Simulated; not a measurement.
# C2H5BF2O: results and run times by method

C2H5BF2O (SMILES BCOC(F)F) has 11 atoms, and is taken here as neutral and with spin multiplicity 1. A run at the CCSD(T)/def2-TZVPP level (256 basis functions) needed 3.4 min, on 4 threads of an Arm Neoverse V2. Every run below took under five minutes.

Neighbour distances include: C–F 1.34 to 1.36 Å, C–O 1.35 to 1.43 Å, B–C 1.55 Å, C–H 1.10 Å. Single points, computed with an electronic-structure code. Each run used 4 threads of an Arm Neoverse V2.

| Method | Basis | Energy (hartree) | Correlation energy (hartree) | HOMO–LUMO gap (eV) | Dipole (D) | Wall time | Notes |
| --- | --- | --- | --- | --- | --- | --- | --- |
| LDA | def2-TZVPP (256 functions) | −376.28712 | – | 3.86 | – | 1.0 s |  |
| revPBE-D4 | def2-TZVPP (256 functions) | −379.00312 | – | 4.06 | – | 1.6 s |  |
| B97M-V | def2-TZVPP (256 functions) | −379.02418 | – | 4.79 | – | 8.0 s |  |
| r²SCAN-D4 | def2-TZVPP (256 functions) | −378.92631 | – | 4.74 | 2.63 | 3.9 s | also forces |
| HSE06-D4 | def2-TZVPP (256 functions) | −378.69423 | – | 5.83 | – | 2.7 s |  |
| PBE0-D4 | def2-TZVPP (256 functions) | −378.71237 | – | 6.62 | – | 2.2 s |  |
| r²SCAN0-D4 | def2-TZVPP (256 functions) | −378.88015 | – | 7.10 | – | 3.9 s |  |
| PBE-QIDH | def2-TZVPP (256 functions) | −378.65720 | – | – | – | 4.8 s | 6 frozen orbitals |
| MP2 | def2-QZVPP (492 functions) | −378.48049 | −1.25682 | – | – | 20 s | 6 frozen orbitals |
| RPA@PBE | def2-TZVPP (256 functions) | −378.96650 | −1.83155 | – | – | 4.7 s | 6 frozen orbitals |
| CCSD(T) | def2-TZVPP (256 functions) | −378.44153 | −1.23468 | – | – | 3.4 min | 6 frozen orbitals |

On like hardware and at like settings, PBE-QIDH/def2-TZVPP took about 4.8 times as long as LDA/def2-TZVPP, RPA@PBE/def2-TZVPP about 4.7 times and CCSD(T)/def2-TZVPP about 200 times. No ratio to LDA/def2-TZVPP is drawn for r²SCAN-D4/def2-TZVPP or MP2/def2-QZVPP, since the runs differ in settings.

The CCSD(T)/def2-TZVPP run was launched with `dft run in.yaml --threads 4 --pin off --events-out ev --progress --plain --max-ram 10444MiB`.

Each time is the wall time of a single run on a host shared with other jobs, which makes it rough. The program was a development build of December 2026, and later builds may differ in speed. Unless noted, its times include a search for a lower state from other starts. The results hold for the settings shown, and need not be converged.
